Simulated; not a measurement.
# Timings for Cu32O15Cl: PBE and r²SCAN

The system is a supercell of composition Cu32O15Cl. A run at the r²SCAN level (48 atoms, 2×2×2 k mesh) needed 4.4 min, on 4 threads of an Arm Neoverse V1.

Starting cell: 48 atoms, edges of 8.520 Å, angles of 90°, 12.88 Å³ per atom. Relaxation of the atoms, computed with an electronic-structure code. Further output: populations and field gradients. Settings: plane waves to 420 eV with PAW; a 2×2×2 k mesh; spin-polarised. PBE took 6.4 min on 4 threads of an Arm Neoverse V1. Result: no gap.

Cell: 48 atoms, edges of 8.520 Å, angles of 90°, 12.88 Å³ per atom. Its atoms' positions may differ from those above. Single point with forces, stress, populations and field gradients, computed with an electronic-structure code. Settings: plane waves to 500 eV with PAW; a 2×2×2 k mesh; spin-polarised. r²SCAN took 4.4 min on 4 threads of an Arm Neoverse V1. Result: no gap, pressure 3.0 GPa, largest force 0.149 eV/Å, net moment 0.29 μB.

The r²SCAN run was launched with `dft run input.yaml --threads 4 --pin off --max-ram 10240MiB --backend cpu --events-out ev --progress --plain --runs-dir out`.

Each time is the wall time of a single run on a shared host, where other jobs can slow it. The times of the program are those of a development build of December 2026. With spin, its times can include a search for a lower state. Some runs may not have reached the lowest state. Results belong to these settings; their convergence is not shown here.
